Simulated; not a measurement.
# Timings for GaAlSiH4F: PBE0, CCSD(T) and more

GaAlSiH4F has 8 atoms, and is taken here with a charge of +1 and with spin multiplicity 1. A run at the CCSD(T)/def2-SVP level (102 basis functions) finished in 6.9 s, on 2 threads of an Arm Neoverse V2. Every run below took under a minute.

Neighbour distances: Al–Si 2.55 Å, Al–F 1.73 Å, Si–H 1.50 to 1.63 Å, Al–H 1.55 to 1.77 Å. No bond of normal length joins AlSiH4F and Ga, which come within 2.24 Å. Single points, computed with an electronic-structure code. Each run used 2 threads of an Arm Neoverse V2.
- PBE0 (def2-TZVPD, 216 functions; also forces): 11 s; energy −2558.30447 hartree, HOMO–LUMO gap 5.02 eV
- MP2 (def2-TZVPP, 219 functions; 20 frozen orbitals): 6.0 s; energy −2556.40696 hartree, correlation energy −0.65067 hartree
- CCSD(T) (def2-SVP, 102 functions; 20 frozen orbitals): 6.9 s; energy −2555.78364 hartree, correlation energy −0.59001 hartree

No ratio to PBE0/def2-TZVPD is drawn for MP2/def2-TZVPP or CCSD(T)/def2-SVP, since the runs differ in settings.

The CCSD(T)/def2-SVP run was launched with `dft run input.yaml --threads 2 --pin off --max-ram 4350MiB --events-out events.jsonl --progress --plain --runs-dir runs`.

Times are wall-clock times, each measured once on a host shared with other jobs, which makes it rough. The times of the program are those of a development build of December 2026. Unless noted, its times include a search for a lower state from other starts. The results hold for the settings shown, and need not be converged.
